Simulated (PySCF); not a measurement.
# C5H5CeCl2: results and run times by method

C5H5CeCl2 has 13 atoms, and is taken here with a charge of +1 and with spin multiplicity 1. A run at the B3LYP level (209 basis functions) finished in 59 s in PySCF, on 4 threads of an Intel Xeon at 2.5 GHz (Skylake/Cascade Lake), building on an earlier run. Every run below took under five minutes.

Neighbour distances: Ce–Cl 2.44 Å, Ce–C 2.65 to 2.67 Å, C–C 1.42 Å, C–H 1.09 Å. Single points with forces, run with PySCF 2.14.0. Settings: Ce def2-SVP with ECP28, C def2-SVP, H def2-SVP, Cl def2-SVP (209 functions); density fitting; started from an earlier run. Hardware for each run: 4 threads of an Intel Xeon at 2.5 GHz (Skylake/Cascade Lake).

| Method | Energy (hartree) | HOMO–LUMO gap (eV) | Wall time |
| --- | --- | --- | --- |
| B3LYP | −1588.57433 | 2.88 | 59 s |
| TPSSh | −1588.37645 | 2.13 | 85 s |

No ratio is drawn from the two times, because of a start from an earlier run.

The B3LYP run was launched with `OMP_NUM_THREADS=4 python run.py`.

Each time is the wall time of a single run on a host shared with other jobs, which makes it rough. The results hold for the settings shown, and need not be converged.
